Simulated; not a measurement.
# SrAg4Sb2: results and run times by method

The system is a crystal of composition SrAg4Sb2. A run at the HSE06+SOC level (7 atoms, 4×4×4 k mesh) took 53 min, on 16 threads of an Intel Xeon 6975P-C (Granite Rapids).

Cell: 7 atoms, space group R-3m, edges of 8.780 Å, angles of 31.3°, 23.19 Å³ per atom. Single points, computed with an electronic-structure code.
- PBE (plane waves to 420 eV with PAW; 12×12×12 mesh; no spin polarisation; also analysis of states): 81 s on 8 threads of an Arm Neoverse V1; no gap
- PBEsol (plane waves to 420 eV with PAW; 15×15×15 mesh; no spin polarisation; also forces and stress): 2.5 min on 2 threads of an Intel Xeon Platinum 8259CL (Cascade Lake); no gap, pressure −2.0 GPa, largest force 0.057 eV/Å
- r²SCAN (plane waves to 500 eV with PAW; 12×12×12 mesh; no spin polarisation; also forces, stress and populations): 2.6 min on 2 threads of a virtual AMD Turin (Zen 5); no gap, pressure 1.0 GPa, largest force 0.077 eV/Å
- HSE06+SOC (plane waves to 420 eV with fully relativistic PAW; 4×4×4 mesh; noncollinear spin; also analysis of states): 53 min on 16 threads of an Intel Xeon 6975P-C (Granite Rapids); no gap

No ratio to PBE is drawn for r²SCAN or HSE06+SOC, since the runs differ in hardware and settings.

The starting cell is the same as above. Relaxations of cell and atoms, computed with an electronic-structure code. Settings: a 7×7×7 k mesh; no spin polarisation. Each one ran with 2 threads of an AMD EPYC 9R45 (Zen 5).
- PBE (plane waves to 420 eV with PAW (an earlier set)): 32 s; relaxed volume 23.95 Å³/atom, no gap
- r²SCAN (plane waves to 500 eV with PAW (an earlier set)): 60 s; relaxed volume 23.56 Å³/atom, no gap

No ratio is drawn from the two times, since the runs differ in settings.

The HSE06+SOC run was launched with `dft run input.yaml --threads 16 --pin off --max-ram 40960MiB --backend cpu --events-out ev --progress --plain --runs-dir out`.

Each time is the wall time of a single run on a shared host, where other jobs can slow it. The times of the program are those of a development build of December 2026. With spin, its times can include a search for a lower state. Results belong to these settings; their convergence is not shown here.
